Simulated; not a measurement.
# Al46GeO72 at 2 levels of theory: results, times and hardware

The system is a supercell of composition Al46GeO72 with a charge of −2 per cell. A run at the HSE06 level (119 atoms, 1×1×1 shifted k mesh) finished in 21 s, on one NVIDIA GB200 GPU and 8 threads of an Arm Neoverse V2. Every run below took under a minute.

Cell: 119 atoms, edges of 9.548, 9.548 and 13.014 Å, angles of 90°, 90° and 120°, 8.63 Å³ per atom. Single points with forces, populations and analysis of states, run with an electronic-structure code. Settings: a 1×1×1 shifted k mesh; no spin polarisation; symmetry off. Each run used one NVIDIA GB200 GPU and 8 threads of an Arm Neoverse V2.
- r²SCAN (plane waves to 500 eV with PAW): 4.0 s; gap 5.57 eV, largest force 0.167 eV/Å
- HSE06 (plane waves to 420 eV with PAW): 21 s; gap 6.85 eV, largest force 0.254 eV/Å

No cost ratio is given, since the runs differ in settings.

The HSE06 run was launched with `dft run in.yaml --threads 8 --pin off --max-ram 118750MiB --runs-dir r --events-out ev --progress --plain --backend cuda --devices 0, --max-vram 170GiB`.

Each time is the wall time of a single run on a shared host, where other jobs can slow it. Other jobs may have used the GPU too. The times of the program are those of a development build of December 2026. Gaps lie between the cell's highest filled and lowest empty level on the k mesh. The 1×1×1 mesh is coarse, and a denser one would cost more. The results hold for the settings shown, and need not be converged.
